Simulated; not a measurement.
# Timings for C2H9BSSi: LDA and B2GP-PLYP

C2H9BSSi has 14 atoms, and is taken here with a charge of +1 and with spin multiplicity 2. A run at the B2GP-PLYP/def2-SVPD level (183 basis functions) finished in 3.7 s, on 4 threads of an AMD EPYC 9R14 (Zen 4). Every run below took under ten seconds.

Neighbour distances include: C–S 1.81 Å, Si–C 1.94 Å, C–C 1.52 Å, B–C 1.53 Å. Single points, run with an electronic-structure code. Settings: unrestricted; density fitting. Each one ran with 4 threads of an AMD EPYC 9R14 (Zen 4).

| Method | Basis | Energy (hartree) | Wall time | Notes |
| --- | --- | --- | --- | --- |
| LDA | cc-pVTZ-DK (284 functions) | −791.96691 | 3.8 s | also forces |
| B2GP-PLYP | def2-SVPD (183 functions) | −793.00678 | 3.7 s | 13 frozen orbitals |

No ratio is drawn from the two times, since the runs differ in settings.

The B2GP-PLYP/def2-SVPD run was launched with `dft run in.yaml --threads 4 --pin off --events-out ev --progress --plain --max-ram 10444MiB`.

Times are wall-clock times, each measured once on a host shared with other jobs, which makes it rough. The program was a development build of December 2026, and later builds may differ in speed. Unless noted, its times include a search for a lower state from other starts. Results belong to these settings; their convergence is not shown here.
